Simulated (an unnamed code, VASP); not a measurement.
# The cost of calculations on RbAuSb3

The system is a crystal of composition RbAuSb3. A run at the r²SCAN level (10 atoms, 3×3×3 k mesh) needed 54 s in the unnamed code, on 1 thread of an Intel Xeon Platinum 8259CL (Cascade Lake).

Cell: 10 atoms, space group C2/m, edges of 7.189, 7.189 and 7.971 Å, angles of 64.6°, 64.6° and 60.5°, 31.14 Å³ per atom. Single point with forces and stress, computed with VASP 6.6.1. Settings: plane waves to 500 eV with PAW (Au, Rb_sv, Sb); a 4×4×4 k mesh; no spin polarisation; PBEsol. Result: no gap, pressure 9.2 GPa, largest force 4.117 eV/Å.

The forces show that the atoms are well away from equilibrium.

Another cell: 10 atoms, space group C2/m, edges of 7.214, 7.214 and 7.998 Å, angles of 64.6°, 64.6° and 60.5°, 31.47 Å³ per atom. Single point with forces, stress and fields on a grid, computed with the unnamed code. Settings: plane waves to 500 eV with PAW; a 3×3×3 k mesh; no spin polarisation. r²SCAN took 54 s on 1 thread of an Intel Xeon Platinum 8259CL (Cascade Lake). Result: no gap, pressure 10.2 GPa, largest force 4.000 eV/Å.

The forces show that the atoms are well away from equilibrium.

The r²SCAN run was launched with `dft run input.yaml --threads 1 --pin off --max-ram 2560MiB --backend cpu --events-out ev --progress --plain --runs-dir out`.

Each time is the wall time of a single run on a host shared with other jobs, which makes it rough. The times of the unnamed code are those of a development build of December 2026. Results belong to these settings; their convergence is not shown here.
